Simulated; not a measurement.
# Timings for AlSnH4F: PBE, CCSD(T) and more

AlSnH4F (SMILES [F][AlH][SnH3]) has 7 atoms, and is taken here as neutral and with spin multiplicity 1. A run at the CCSD(T)/def2-TZVPP level (179 basis functions) took 64 s, on 2 threads of an Arm Neoverse V1.

Neighbour distances: Al–Sn 2.65 Å, Al–F 1.65 Å, Sn–H 1.71 Å, Al–H 1.58 Å. Single points, computed with an electronic-structure code. Settings: def2-TZVPP (179 functions); core potential. Hardware for each run: 2 threads of an Arm Neoverse V1.
- PBE-D4: 2.0 s; energy −558.84041 hartree
- r²SCAN-D4: 4.1 s; energy −559.09390 hartree
- B3LYP-D4: 2.3 s; energy −559.19394 hartree
- PBE0-D4: 2.6 s; energy −558.87739 hartree, HOMO–LUMO gap 5.77 eV
- ωB97M-V: 9.5 s; energy −558.98012 hartree
- CCSD(T) (10 frozen orbitals): 64 s; energy −557.85419 hartree, correlation energy −0.70652 hartree

On like hardware and at like settings, r²SCAN-D4 took about 2.1 times as long as PBE-D4, ωB97M-V about 4.8 times and CCSD(T) about 32 times.

The CCSD(T) run was launched with `dft run in.yaml --threads 2 --pin off --events-out ev --progress --plain --max-ram 4352MiB`.

Each time is the wall time of a single run on a host shared with other jobs, which makes it rough. The times of the program are those of a development build of December 2026. Unless noted, its times include a search for a lower state from other starts. Results belong to these settings; their convergence is not shown here.
